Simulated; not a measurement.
# What HF and r²SCAN cost for C4H6B2O

C4H6B2O (SMILES BB1C=CC(O)=C1) has 13 atoms, and is taken here as neutral and with spin multiplicity 1. A run at the r²SCAN-D4/def2-SVP level (128 basis functions) finished in 1.4 s, on 2 threads of an Intel Xeon 6975P-C (Granite Rapids). Every run below took under ten seconds.

Neighbour distances include: C–O 1.35 Å, C–C 1.33 to 1.49 Å, B–C 1.56 to 1.61 Å, B–B 1.62 Å. Single points, run with an electronic-structure code. Hardware for each run: 2 threads of an Intel Xeon 6975P-C (Granite Rapids).
- r²SCAN-D4 (def2-SVP, 128 functions; no search from other starts): 1.4 s; energy −280.49308 hartree, HOMO–LUMO gap 2.19 eV
- HF (STO-3G, 41 functions): 0.18 s; energy −275.60378 hartree

No cost ratio is given, since the runs differ in settings.

The r²SCAN-D4/def2-SVP run was launched with `dft run input.yaml --threads 2 --pin off --max-ram 5220MiB --events-out events.jsonl --progress --plain --runs-dir runs`.

Each time is the wall time of a single run on a host shared with other jobs, which makes it rough. The times of the program are those of a development build of December 2026. Unless noted, its times include a search for a lower state from other starts. The results hold for the settings shown, and need not be converged.
